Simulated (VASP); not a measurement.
# The cost of calculations on Li3CuS2

The system is a periodic cell of composition Li3CuS2. A run at the r²SCAN level (24 atoms, 5×5×5 k mesh) took 70 min in VASP, with 1 MPI rank on an AMD EPYC 7R43 (Zen 3).

Cell: 24 atoms, space group I4_132, edges of 7.956 Å, angles of 109.5°, 16.15 Å³ per atom. Single points with forces, stress and field gradients, run with VASP 6.6.1. Settings: plane waves to 520 eV with PAW (Cu, Li_sv, S); a 5×5×5 k mesh; no spin polarisation. Each run used 1 MPI rank on an AMD EPYC 7R43 (Zen 3).

| Method | Gap (eV) | Largest force (eV/Å) | Wall time |
| --- | --- | --- | --- |
| PBE | 2.54 | 0.037 | 20 min |
| r²SCAN | 2.83 | 0.282 | 70 min |

No ratio is drawn from the two times, because of possibly different loads on the hosts. From PBE to r²SCAN the gap goes from 2.54 to 2.83 eV. The time of r²SCAN includes a first step with PBE, which took 18 min.

Each step of the r²SCAN run was launched with `mpirun -np 1 vasp_std > vasp.out`.

Each time is the wall time of a single run on a host shared with other jobs, which makes it rough. Gaps are read on the k mesh, which can miss the band edges. Results belong to these settings; their convergence is not shown here.
